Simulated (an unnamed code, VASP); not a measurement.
# LiPdH: results and run times by method

The system is a crystal of composition LiPdH. A run at the HSE06 level (3 atoms, 5×5×4 k mesh) needed 14 min in VASP, with 1 MPI rank on an Intel Xeon Platinum 8375C (Ice Lake).

Cell: 3 atoms, space group P4/mmm, edges of 2.779, 2.779 and 3.904 Å, angles of 90°, 10.05 Å³ per atom. Single points with forces and stress, run with VASP 6.6.1. Settings: no spin polarisation.
- PBE (plane waves to 520 eV with PAW (H, Li_sv, Pd); 6×6×4 mesh): 9.0 s with 1 MPI rank on an Intel Xeon Platinum 8259CL (Cascade Lake); no gap
- r²SCAN (plane waves to 830 eV with PAW (H, Li_sv, Pd_sv_GW); 6×6×4 mesh): 78 s with 1 MPI rank on an Intel Xeon Platinum 8559C (Emerald Rapids); no gap, pressure −1.2 GPa
- HSE06 (plane waves to 650 eV with PAW (H, Li_sv, Pd); 5×5×4 mesh; also fields on a grid): 14 min with 1 MPI rank on an Intel Xeon Platinum 8375C (Ice Lake); no gap, pressure −0.3 GPa

No ratio to PBE is drawn for r²SCAN or HSE06, since the runs differ in hardware and settings. The times of r²SCAN and HSE06 include a first step with PBE, which took 18 s and 7.2 s.

The starting cell is the same as above. Relaxations of cell and atoms, run with the unnamed code. Settings: no spin polarisation.
- PBE (plane waves to 420 eV with PAW; 16×16×12 mesh): relaxed volume 10.34 Å³/atom, no gap
- r²SCAN (plane waves to 500 eV with PAW; 10×10×7 mesh): relaxed volume 10.11 Å³/atom, no gap

Each step of the HSE06 run was launched with `mpirun -np 1 vasp_std > vasp.out`.

Each time is the wall time of a single run on a shared host, where other jobs can slow it. The unnamed code was a development build of December 2026. The 5×5×4 mesh is coarse, and a denser one would cost more. The results hold for the settings shown, and need not be converged.
